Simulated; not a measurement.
# Timings for FeO: PBE, PBE0 and more

FeO has 2 atoms, and is taken here with a charge of +1 and with spin multiplicity 4, which need not be its ground state. A run at the PBE0-D4/def2-SVP level (45 basis functions) took 7.7 s, on 2 threads of an Intel Xeon at 2.7 GHz. Every run below took under five minutes.

Neighbour distances: Fe–O 1.70 Å. Single points, computed with an electronic-structure code. Settings: unrestricted. Each one ran with 2 threads of an Intel Xeon at 2.7 GHz.

| Method | Basis | Energy (hartree) | Wall time | Notes |
| --- | --- | --- | --- | --- |
| LDA | def2-TZVPP | −1335.58403 | 12 s |  |
| PBE-D4 | def2-TZVPP | −1338.28561 | 19 s |  |
| r²SCAN-D4 | def2-TZVPP | −1338.53931 | 32 s |  |
| B3LYP-D4 | def2-TZVPP | −1338.62056 | 30 s |  |
| PBE0-D4 | def2-SVP (45 functions) | −1338.01535 | 7.7 s |  |
| ωB97M-V | def2-TZVPP | −1338.49150 | 62 s |  |
| B2PLYP | def2-TZVPP | −1338.36178 | 34 s | 6 frozen orbitals |

No ratio to PBE-D4/def2-TZVPP is drawn for the higher levels, because of different settings or searches for a lower state. ⟨S²⟩ of the unrestricted determinant reaches 4.66, against 3.75 for a pure spin state.

The PBE0-D4/def2-SVP run was launched with `dft run input.yaml --threads 2 --pin off --max-ram 5120MiB --backend cpu --events-out ev --progress --plain --runs-dir out`.

Times are wall-clock times, each measured once on a host shared with other jobs, which makes it rough. The times of the program are those of a development build of December 2026. Unless noted, its times include a search for a lower state from other starts. The results hold for the settings shown, and need not be converged.
